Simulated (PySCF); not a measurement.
# C2H4ClGeN at 4 levels of theory: results, times and hardware

C2H4ClGeN (SMILES N#C[CH2][GeH2][Cl]) has 9 atoms, and is taken here as neutral and with spin multiplicity 1. An NMR calculation at the B3LYP/pcSseg-2 level (270 basis functions) took 35 s in PySCF, on 1 thread of an Arm Neoverse V2. Every run below took under a minute.

Neighbour distances include: Ge–Cl 2.15 Å, Ge–C 1.97 Å, C–N 1.16 Å, C–C 1.45 Å. NMR calculations, computed with PySCF 2.14.0 (with in-house routines). Settings: pcSseg-2 (270 functions); density fitting.

| Method | Mean C shielding (ppm) | Mean H shielding (ppm) | HOMO–LUMO gap (eV) | Wall time | Hardware |
| --- | --- | --- | --- | --- | --- |
| LDA | 113.7 | 26.79 | 5.88 | 35 s | 1 thread, Arm Neoverse V2 |
| PBE | 115.5 | 27.38 | 5.99 | 40 s | 1 thread, Arm Neoverse V2 |
| B3LYP | 114.7 | 27.74 | 7.66 | 35 s | 1 thread, Arm Neoverse V2 |
| PBE0 | 119.3 | 27.60 | 8.18 | 40 s | 1 thread, Arm Neoverse V1 |

At the same numerical settings on the same kind of machine, B3LYP took about 0.88 times as long as PBE. A ratio under one can come from fewer iterations or a quieter host. No ratio to PBE is drawn for PBE0, since the runs differ in hardware.

Each time is the wall time of a single run on a host shared with other jobs, which makes it rough. The results hold for the settings shown, and need not be converged.
